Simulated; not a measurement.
# C4H16HfO5Si at 10 levels of theory: results, times and hardware

C4H16HfO5Si has 27 atoms, and is taken here as neutral and with spin multiplicity 1. A run at the CCSD(T)/def2-TZVP level (438 basis functions) needed 43 s, on one NVIDIA H100 GPU and 4 threads of an AMD EPYC 7R13 (Zen 3). Every run below took under a minute.

Neighbour distances include: Hf–Si 3.55 Å, Hf–O 1.93 to 2.35 Å, Si–O 1.70 Å, C–O 1.38 to 1.39 Å. Single points, computed with an electronic-structure code. Settings: core potential. Each run used one NVIDIA H100 GPU and 4 threads of an AMD EPYC 7R13 (Zen 3).

| Method | Basis | Energy (hartree) | Dipole (D) | Wall time | Notes |
| --- | --- | --- | --- | --- | --- |
| LDA | def2-TZVPP | −870.70447 | 0.39 | 5.6 s | also forces |
| PBE-D4 | def2-TZVPP | −875.45438 | 0.32 | 7.1 s | also forces |
| B97M-V | def2-TZVPP | −876.02090 | 0.33 | 8.1 s | also forces |
| r²SCAN-D4 | def2-TZVPP | −875.91824 | 0.34 | 6.5 s | also forces |
| B3LYP-D4 | def2-TZVPP | −876.29182 | 0.38 | 6.4 s | also forces |
| PBE0-D4 | def2-TZVPP | −875.47259 | 0.39 | 5.0 s | also forces |
| ωB97M-V | def2-TZVPP | −875.88731 | 0.41 | 7.4 s | also forces |
| PBE-QIDH | def2-TZVPP | −875.22757 | – | 5.1 s |  |
| MP2 | def2-TZVPP | −874.39944 | – | 3.6 s |  |
| CCSD(T) | def2-TZVP (438 functions) | −874.47035 | – | 43 s |  |

No ratio to PBE-D4/def2-TZVPP is drawn for the higher levels, because of different settings or a GPU on a shared host.

Times are wall-clock times, each measured once on a host shared with other jobs, which makes it rough. Other jobs may have used the GPU too. The program was a development build of December 2026, and later builds may differ in speed. Unless noted, its times include a search for a lower state from other starts. The results hold for the settings shown, and need not be converged.
